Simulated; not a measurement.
# The cost of calculations on C4H4BF3

C4H4BF3 (SMILES C#CC(CF)B(F)F) has 12 atoms, and is taken here as neutral and with spin multiplicity 1. A run at the r²SCAN-D4/def2-SVP level (132 basis functions) needed 1.3 s, on 4 threads of an Arm Neoverse V2.

Neighbour distances include: C–F 1.37 Å, B–F 1.31 Å, C–C 1.20 to 1.54 Å, B–C 1.60 Å. Single points, computed with an electronic-structure code. Hardware for each run: 4 threads of an Arm Neoverse V2.
- r²SCAN-D4 (def2-SVP, 132 functions; no search from other starts): 1.3 s; energy −478.65898 hartree
- HF (STO-3G, 44 functions): 0.14 s; energy −470.47415 hartree

No ratio is drawn from the two times, since the runs differ in settings.

The r²SCAN-D4/def2-SVP run was launched with `dft run input.yaml --threads 4 --pin off --max-ram 7830MiB --events-out events.jsonl --progress --plain --runs-dir runs`.

Times are wall-clock times, each measured once on a shared host, where other jobs can slow it. The program was a development build of December 2026, and later builds may differ in speed. Unless noted, its times include a search for a lower state from other starts. The results hold for the settings shown, and need not be converged.
